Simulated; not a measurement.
# Timings for CHOSi: PBE, RPA@PBE and more

CHOSi has 4 atoms, and is taken here with a charge of +1 and with spin multiplicity 3, which need not be its ground state. A run at the RPA@PBE/cc-pVDZ level (51 basis functions) finished in 4.3 s, on 1 thread of an Arm Neoverse V2.

Neighbour distances: Si–O 1.86 Å, Si–C 1.75 Å, C–O 1.33 Å, C–H 1.09 Å. Single points, computed with an electronic-structure code. Settings: cc-pVDZ (51 functions); unrestricted. Each run used 1 thread of an Arm Neoverse V2.

| Method | Energy (hartree) | Correlation energy (hartree) | Wall time | Notes |
| --- | --- | --- | --- | --- |
| BLYP | −402.95110 | – | 3.2 s |  |
| PBE | −402.69557 | – | 3.0 s |  |
| r²SCAN | −402.87606 | – | 5.0 s |  |
| HF | −401.81094 | – | 1.4 s |  |
| B3LYP | −402.97560 | – | 2.0 s |  |
| PBE0 | −402.71030 | – | 2.1 s |  |
| ωB97M-V | −402.90861 | – | 8.5 s |  |
| B2PLYP | −402.73171 | – | 3.8 s | 7 frozen orbitals |
| RPA@PBE | −402.36929 | −0.59997 | 4.3 s | 7 frozen orbitals |

No ratio to PBE is drawn for the higher levels, because of searches for a lower state.

The RPA@PBE run was launched with `dft run in.yaml --threads 1 --pin off --events-out ev --progress --plain --max-ram 2393MiB`.

Each time is the wall time of a single run on a shared host, where other jobs can slow it. The times of the program are those of a development build of December 2026. Unless noted, its times include a search for a lower state from other starts. Results belong to these settings; their convergence is not shown here.
